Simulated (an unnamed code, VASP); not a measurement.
# What r²SCAN cost for Si2P

The system is a crystal of composition Si2P. A relaxation of cell and atoms at the r²SCAN level (3 atoms, 12×12×12 k mesh) needed 26 s in the unnamed code, on 1 thread of an Arm Neoverse V1.

Starting cell: 3 atoms, space group Fm-3m, edges of 4.052 Å, angles of 60°, 15.68 Å³ per atom. Relaxation of cell and atoms, run with the unnamed code. Settings: plane waves to 500 eV with PAW; a 12×12×12 k mesh; no spin polarisation. r²SCAN took 26 s on 1 thread of an Arm Neoverse V1. Result: relaxed volume 15.74 Å³/atom, no gap.

Starting cell: 3 atoms, space group Fm-3m, edges of 3.980 Å, angles of 60°, 14.86 Å³ per atom. Relaxation of cell and atoms, computed with VASP 6.6.1. Settings: plane waves to 500 eV with PAW (P, Si); a 6×6×6 k mesh; no spin polarisation; PBE. Result: relaxed volume 16.14 Å³/atom, no gap.

The r²SCAN run was launched with `dft run input.yaml --threads 1 --pin off --max-ram 2560MiB --backend cpu --events-out ev --progress --plain --runs-dir out`.

Times are wall-clock times, each measured once on a shared host, where other jobs can slow it. The times of the unnamed code are those of a development build of December 2026. The results hold for the settings shown, and need not be converged.
